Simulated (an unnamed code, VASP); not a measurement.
# Timings for TiSi3O8: PBE, HSE06 and more

The system is a crystal of composition TiSi3O8. A run at the HSE06 level (12 atoms, 4×4×4 k mesh) needed 41 s in the unnamed code, on one NVIDIA H100 GPU and 2 threads of an AMD EPYC 7R13 (Zen 3).

Cell: 12 atoms, space group Cmmm, edges of 4.288, 4.288 and 5.504 Å, angles of 90°, 90° and 91°, 8.43 Å³ per atom. Single points with forces, stress and bands on a path, run with the unnamed code. Settings: no spin polarisation. Each one ran with one NVIDIA H100 GPU and 2 threads of an AMD EPYC 7R13 (Zen 3).

| Method | Basis | k mesh | Gap (eV) | Pressure (GPa) | Largest force (eV/Å) | Wall time | Notes |
| --- | --- | --- | --- | --- | --- | --- | --- |
| PBE | PAW, 420 eV | 6×6×6 | 1.79 | 8.3 | 0.140 | 4.3 s |  |
| r²SCAN | PAW, 500 eV | 6×6×6 | 2.23 | 0.0 | 0.000 | 6.3 s | also fields on a grid |
| HSE06 | PAW, 420 eV | 4×4×4 | 3.61 | −2.2 | 0.194 | 41 s |  |
| PBE0 | PAW, 420 eV | 4×4×4 | 4.39 | −2.3 | 0.199 | 69 s | also fields on a grid |

No ratio to PBE is drawn for r²SCAN, HSE06 or PBE0, since the runs differ in settings.

Starting cell: 12 atoms, space group Cmmm, edges of 4.338, 4.338 and 5.543 Å, angles of 90°, 90° and 89°, 8.69 Å³ per atom. Relaxations of cell and atoms, run with VASP 6.6.1. Settings: a 6×6×4 k mesh; no spin polarisation. Each one ran with 1 MPI rank on an AMD EPYC (Zen 5).

| Method | Basis | Relaxed volume (Å³/atom) | Gap (eV) |
| --- | --- | --- | --- |
| PBEsol | PAW (O, Si, Ti_sv), 600 eV | 8.47 | 1.71 |
| r²SCAN | PAW (O, Si, Ti_sv), 660 eV | 8.43 | 2.23 |

r²SCAN includes a first relaxation with PBE.

Each step of the r²SCAN (VASP) run was launched with `mpirun -np 1 vasp_std > vasp.out`.

Each time is the wall time of a single run on a host shared with other jobs, which makes it rough. Other jobs may have used the GPU too. The unnamed code was a development build of December 2026, and later builds may differ in speed. Gaps are read on the k mesh, which can miss the band edges. Results belong to these settings; their convergence is not shown here.
